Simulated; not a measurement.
# How long does MP2 take for SiN2H4?

SiN2H4 (SMILES [H][H].[N-]=[N+]=[SiH2]) has 7 atoms, and is taken here as neutral and with spin multiplicity 1. A geometry optimisation at the MP2/cc-pV(T+d)Z level (155 basis functions) finished in 73 s, on 4 threads of an AMD EPYC 9R45 (Zen 5). Every run below took under five minutes.

Neighbour distances at the start: Si–N 1.73 Å, N–N 1.14 Å, Si–H 1.42 to 1.45 Å, H–H 0.75 Å. No bond of normal length joins SiN2H2 and H2, which come within 1.84 Å. Geometry optimisations, computed with an electronic-structure code. Settings: cc-pV(T+d)Z (155 functions).

| Method | Energy (hartree) | Correlation energy (hartree) | Dipole (D) | Wall time | Hardware | Notes |
| --- | --- | --- | --- | --- | --- | --- |
| PBE | −401.10558 | – | 0.48 | 1.7 min | 4 threads, Intel Xeon Platinum 8259CL (Cascade Lake) |  |
| r²SCAN | −401.29183 | – | 0.64 | 4.2 min | 4 threads, Arm Neoverse N1 |  |
| HF | −400.15400 | – | 0.88 | 90 s | 4 threads, Intel Xeon Platinum 8259CL (Cascade Lake) |  |
| B3LYP | −401.41043 | – | 0.94 | 2.9 min | 4 threads, Arm Neoverse N1 |  |
| PBE0 | −401.12364 | – | 0.97 | 2.9 min | 4 threads, Arm Neoverse N1 |  |
| B2PLYP | −401.18039 | – | – | 3.1 min | 4 threads, Intel Xeon 6975P-C (Granite Rapids) | 7 frozen orbitals |
| MP2 | −400.67946 | −0.54066 | – | 73 s | 4 threads, AMD EPYC 9R45 (Zen 5) | 7 frozen orbitals |

No ratio to PBE is drawn for the higher levels, since the runs differ in hardware.

The MP2 run was launched with `dft run input.yaml --threads 4 --pin off --max-ram 8192MiB --backend cpu --events-out ev --progress --plain --runs-dir out`.

Times are wall-clock times, each measured once on a host shared with other jobs, which makes it rough. The times of the program are those of a development build of December 2026. Unless noted, its times include a search for a lower state from other starts. Results belong to these settings; their convergence is not shown here.
